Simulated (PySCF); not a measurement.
# Timings for C6H8ClF: KT3, PBE0 and more

C6H8ClF (SMILES FC12CCC1C(Cl)C2) has 16 atoms, and is taken here as neutral and with spin multiplicity 1. An NMR calculation at the PBE0/pcSseg-1 level (183 basis functions) took 31 s in PySCF, on 1 thread of an Arm Neoverse V1. Every run below took under a minute.

Neighbour distances: C–Cl 1.78 Å, C–F 1.37 Å, C–C 1.53 to 1.54 Å, C–H 1.08 to 1.09 Å. NMR calculations, computed with PySCF 2.14.0 (with in-house routines). Settings: density fitting. Each run used 1 thread of an Arm Neoverse V1.
- KT3 (pcSseg-1, 183 functions): 28 s; mean C shielding 131.3 ppm, mean H shielding 29.03 ppm, HOMO–LUMO gap 6.17 eV
- BHandHLYP (def2-SVPD, 234 functions; continuum solvent, cyclohexane; also field gradients): 46 s; mean C shielding 148.6 ppm, mean H shielding 29.40 ppm, HOMO–LUMO gap 10.58 eV
- PBE0 (pcSseg-1, 183 functions; also field gradients): 31 s; mean C shielding 135.6 ppm, mean H shielding 29.05 ppm, HOMO–LUMO gap 8.56 eV

No ratio to KT3/pcSseg-1 is drawn for BHandHLYP/def2-SVPD or PBE0/pcSseg-1, since the runs differ in settings.

Each time is the wall time of a single run on a host shared with other jobs, which makes it rough. Results belong to these settings; their convergence is not shown here.
